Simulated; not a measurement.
# C3H5FOS: results and run times by method

C3H5FOS (SMILES FC1OCC1S) has 11 atoms, and is taken here as neutral and with spin multiplicity 1. A run at the r²SCAN-D4/def2-SVP level (113 basis functions) needed 2.3 s, on 2 threads of an Arm Neoverse V1. Every run below took under ten seconds.

Neighbour distances include: C–S 1.82 Å, C–F 1.36 Å, C–O 1.39 to 1.43 Å, C–C 1.53 to 1.54 Å. Single points, run with an electronic-structure code. Each one ran with 2 threads of an Arm Neoverse V1.
- r²SCAN-D4 (def2-SVP, 113 functions; no search from other starts): 2.3 s; energy −690.02147 hartree
- HF (STO-3G, 39 functions): 0.20 s; energy −680.16176 hartree

No ratio is drawn from the two times, since the runs differ in settings.

The r²SCAN-D4/def2-SVP run was launched with `dft run input.yaml --threads 2 --pin off --max-ram 4350MiB --events-out events.jsonl --progress --plain --runs-dir runs`.

Each time is the wall time of a single run on a shared host, where other jobs can slow it. The times of the program are those of a development build of December 2026. Unless noted, its times include a search for a lower state from other starts. Results belong to these settings; their convergence is not shown here.
